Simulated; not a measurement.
# SnSiH2O2: results and run times by method

SnSiH2O2 (SMILES [O]1[SiH]2[O][SnH]12) has 6 atoms, and is taken here as neutral and with spin multiplicity 1. A run at the CCSD(T)/def2-TZVP level (161 basis functions) finished in 38 s, on 2 threads of an Intel Xeon Platinum 8259CL (Cascade Lake).

Neighbour distances include: Sn–Si 2.78 Å, Sn–O 2.30 Å, Si–O 1.58 Å, Sn–H 1.79 Å. Single points, computed with an electronic-structure code. Settings: core potential. Each run used 2 threads of an Intel Xeon Platinum 8259CL (Cascade Lake).

| Method | Basis | Energy (hartree) | Correlation energy (hartree) | HOMO–LUMO gap (eV) | Dipole (D) | Wall time | Notes |
| --- | --- | --- | --- | --- | --- | --- | --- |
| PBE0 | def2-TZVPD (197 functions) | −655.32579 | – | 5.00 | 1.38 | 7.2 s | also forces |
| CCSD(T) | def2-TZVP (161 functions) | −654.25486 | −0.92527 | – | – | 38 s | 11 frozen orbitals |

No ratio is drawn from the two times, since the runs differ in settings.

Another geometry was used too. Neighbour distances include: Sn–Si 2.87 Å, Sn–O 2.40 Å, Si–O 1.56 Å, Sn–H 1.87 Å. Single point, run with an electronic-structure code. Settings: def2-SVP (82 functions); no search from other starts; core potential. r²SCAN-D4 took 1.4 s on 2 threads of an Intel Xeon Platinum 8259CL (Cascade Lake). Result: energy −655.27041 hartree, HOMO–LUMO gap 3.63 eV.

The CCSD(T)/def2-TZVP run was launched with `dft run input.yaml --threads 2 --pin off --max-ram 4350MiB --events-out events.jsonl --progress --plain --runs-dir runs`.

Times are wall-clock times, each measured once on a shared host, where other jobs can slow it. The times of the program are those of a development build of December 2026. Unless noted, its times include a search for a lower state from other starts. The results hold for the settings shown, and need not be converged.
